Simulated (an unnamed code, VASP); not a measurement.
# The cost of calculations on Cs8Sn8I25

The system is a supercell of composition Cs8Sn8I25 with a charge of +1 per cell. A run at the HSE06 level (41 atoms, 1×1×1 shifted k mesh) needed 47 s in the unnamed code, on one NVIDIA GB300 GPU and 8 threads of an Arm Neoverse V2.

Cell: 41 atoms, edges of 12.314 Å, angles of 90°, 45.55 Å³ per atom. Single point with forces, populations and analysis of states, computed with the unnamed code. Settings: plane waves to 420 eV with PAW; a 1×1×1 shifted k mesh; no spin polarisation; symmetry off. HSE06 took 47 s on one NVIDIA GB300 GPU and 8 threads of an Arm Neoverse V2. Result: gap 1.71 eV, largest force 0.166 eV/Å.

Cell: 41 atoms, edges of 12.314 Å, angles of 90°, 45.55 Å³ per atom. Its atoms' positions may differ from those above. Single point with forces, stress and fields on a grid, computed with VASP 6.6.1. Settings: plane waves to 400 eV with PAW (Cs_sv, I, Sn_d); a 1×1×1 shifted k mesh; no spin polarisation; symmetry off. PBEsol result: largest force 0.023 eV/Å.

The HSE06 run was launched with `dft run in.yaml --threads 8 --pin off --max-ram 118750MiB --runs-dir r --events-out ev --progress --plain --backend cuda --devices 0,`.

Each time is the wall time of a single run on a host shared with other jobs, which makes it rough. Other jobs may have used the GPU too. The unnamed code was a development build of December 2026, and later builds may differ in speed. Gaps lie between the cell's highest filled and lowest empty level on the k mesh. The results hold for the settings shown, and need not be converged.
